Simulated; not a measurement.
# The cost of calculations on As2Te4

As2Te4 has 6 atoms, and is taken here as neutral and with spin multiplicity 1. A run at the MP2/def2-TZVP level (296 basis functions) needed 19 s, on 4 threads of an AMD EPYC 7B13 (Zen 3), building on an earlier run. Every run below took under a minute.

Neighbour distances: Te–Te 2.75 Å, As–Te 2.59 Å, As–As 2.29 Å. Single points, computed with an electronic-structure code. Settings: no search from other starts. Each run used 4 threads of an AMD EPYC 7B13 (Zen 3).

| Method | Basis | Energy (hartree) | Correlation energy (hartree) | HOMO–LUMO gap (eV) | Dipole (D) | Wall time | Notes |
| --- | --- | --- | --- | --- | --- | --- | --- |
| LDA | def2-TZVP (296 functions) | −5535.95209 | – | 1.46 | – | 2.8 s | core potential; started from an earlier run |
| PBE-D4 | def2-TZVP (296 functions) | −5543.36488 | – | 1.50 | – | 4.3 s | core potential; started from an earlier run |
| r²SCAN-D4 | def2-TZVP (296 functions) | −5544.42954 | – | 1.67 | 0.90 | 11 s | core potential; started from an earlier run; also forces |
| HF | STO-3G (144 functions) | −30607.28295 | – | 7.97 | – | 4.0 s |  |
| CAM-B3LYP-D4 | def2-TZVP (296 functions) | −5544.23052 | – | 4.75 | – | 15 s | core potential; started from an earlier run |
| PBE0-D4 | def2-TZVP (296 functions) | −5543.53672 | – | 2.86 | – | 16 s | core potential; started from an earlier run |
| MP2 | def2-TZVP (296 functions) | −5538.89491 | −2.36431 | – | – | 19 s | 34 frozen orbitals; core potential; started from an earlier run |

No ratio to PBE-D4/def2-TZVP is drawn for the higher levels, because of different settings or a start from an earlier run.

The MP2/def2-TZVP run was launched with `dft run in.yaml --threads 4 --pin off --events-out ev --progress --plain --max-ram 6963MiB`.

Each time is the wall time of a single run on a shared host, where other jobs can slow it. The program was a development build of December 2026, and later builds may differ in speed. The results hold for the settings shown, and need not be converged.
